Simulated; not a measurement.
# Ag2CdGeS4 at 2 levels of theory: results, times and hardware

The system is a crystal of composition Ag2CdGeS4. A relaxation of cell and atoms at the r²SCAN+rVV10 level (8 atoms, 6×6×6 k mesh) finished in 2.4 min, on 4 threads of an Arm Neoverse V1. Every run below took under five minutes.

Starting cell: 8 atoms, space group I-4, edges of 6.823 Å, angles of 130.7°, 130.7° and 72.3°, 22.31 Å³ per atom. Relaxation of cell and atoms, run with an electronic-structure code. Settings: plane waves to 500 eV with PAW; a 6×6×6 k mesh; no spin polarisation. r²SCAN+rVV10 took 2.4 min on 4 threads of an Arm Neoverse V1. Result: relaxed volume 22.69 Å³/atom, gap 1.25 eV.

Starting cell: 8 atoms, space group I-4, edges of 6.712 Å, angles of 131.8°, 131.8° and 70.5°, 20.57 Å³ per atom. Relaxation of cell and atoms, run with an electronic-structure code. Settings: plane waves to 420 eV with PAW; a 6×6×6 k mesh; no spin polarisation. PBEsol took 57 s on 4 threads of an Arm Neoverse V1. Result: relaxed volume 22.31 Å³/atom, gap 0.68 eV.

The r²SCAN+rVV10 run was launched with `dft run input.yaml --threads 4 --pin off --max-ram 4608MiB --backend cpu --events-out ev --progress --plain --runs-dir out`.

Times are wall-clock times, each measured once on a host shared with other jobs, which makes it rough. The program was a development build of December 2026, and later builds may differ in speed. Gaps are read on the k mesh, which can miss the band edges. Results belong to these settings; their convergence is not shown here.
